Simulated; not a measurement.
# C6H15FHfO3: results and run times by method

C6H15FHfO3 (SMILES CC[O][Hf]([F])([O]CC)[O]CC) has 26 atoms, and is taken here as neutral and with spin multiplicity 1. A run at the CCSD(T)/def2-TZVPP level (576 basis functions) took 76 s, on one NVIDIA H100 GPU and 11 threads of an AMD EPYC 7R13 (Zen 3). Every run below took under five minutes.

Neighbour distances include: Hf–F 1.93 Å, Hf–O 1.92 Å, C–O 1.39 Å, C–C 1.51 Å. Single points, computed with an electronic-structure code. Settings: core potential. Each one ran with one NVIDIA H100 GPU and 11 threads of an AMD EPYC 7R13 (Zen 3).

| Method | Basis | Energy (hartree) | Correlation energy (hartree) | HOMO–LUMO gap (eV) | Dipole (D) | Wall time | Notes |
| --- | --- | --- | --- | --- | --- | --- | --- |
| LDA | def2-TZVPP (576 functions) | −607.12142 | – | 5.63 | – | 2.2 s |  |
| revPBE-D4 | def2-TZVPP (576 functions) | −611.63978 | – | 5.77 | – | 2.4 s |  |
| B97M-V | def2-TZVPP (576 functions) | −611.63548 | – | 6.15 | – | 4.1 s |  |
| r²SCAN-D4 | def2-TZVPP (576 functions) | −611.45536 | – | 6.52 | 3.09 | 3.0 s | also forces |
| HSE06-D4 | def2-TZVPP (576 functions) | −611.06351 | – | 7.17 | – | 2.7 s |  |
| PBE0-D4 | def2-TZVPP (576 functions) | −611.09497 | – | 7.93 | – | 2.8 s |  |
| r²SCANh-D4 | def2-TZVPP (576 functions) | −611.40866 | – | 7.29 | – | 2.7 s |  |
| PBE-QIDH | def2-TZVPP (576 functions) | −610.93022 | – | – | – | 3.5 s | 10 frozen orbitals |
| MP2 | def2-QZVPP (1101 functions) | −610.52859 | −2.52455 | – | – | 7.0 s | 10 frozen orbitals |
| RPA@PBE | def2-TZVPP (576 functions) | −611.51712 | −3.68487 | – | – | 4.8 s | 10 frozen orbitals |
| CCSD(T) | def2-TZVPP (576 functions) | −610.46024 | −2.48339 | – | – | 76 s | 10 frozen orbitals |

No ratio to LDA/def2-TZVPP is drawn for the higher levels, because of different settings or a GPU on a shared host.

The CCSD(T)/def2-TZVPP run was launched with `dft run in.yaml --threads 11 --pin off --events-out ev --progress --plain --max-ram 174080MiB --backend cuda --devices 0, --max-vram 75GiB`.

Times are wall-clock times, each measured once on a shared host, where other jobs can slow it. The program was a development build of December 2026, and later builds may differ in speed. Unless noted, its times include a search for a lower state from other starts. Results belong to these settings; their convergence is not shown here.
